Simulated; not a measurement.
# Yb2Cl: results and run times by method

The system is a crystal of composition Yb2Cl. A run at the r²SCAN level (3 atoms, 12×12×6 k mesh) needed 1.8 min, on 1 thread of an Arm Neoverse N1.

Cell: 3 atoms, space group P-3m1, edges of 3.716, 3.716 and 7.274 Å, angles of 90°, 90° and 120°, 28.99 Å³ per atom. Single points with forces and stress, run with an electronic-structure code. Settings: a 12×12×6 k mesh; no spin polarisation. Each one ran with 1 thread of an Arm Neoverse N1.

| Method | Basis | Gap (eV) | Pressure (GPa) | Largest force (eV/Å) | Wall time | Notes |
| --- | --- | --- | --- | --- | --- | --- |
| PBE | PAW, 420 eV | none | 0.0 | 0.007 | 1.9 min | also bands on a path, DOS, Bader charges, populations and fields on a grid |
| r²SCAN | PAW, 500 eV | none | −1.1 | 0.066 | 1.8 min |  |

No ratio is drawn from the two times, since the runs differ in settings.

The r²SCAN run was launched with `dft run input.yaml --threads 1 --pin off --max-ram 2560MiB --backend cpu --events-out ev --progress --plain --runs-dir out`.

Times are wall-clock times, each measured once on a host shared with other jobs, which makes it rough. The program was a development build of December 2026, and later builds may differ in speed. The results hold for the settings shown, and need not be converged.
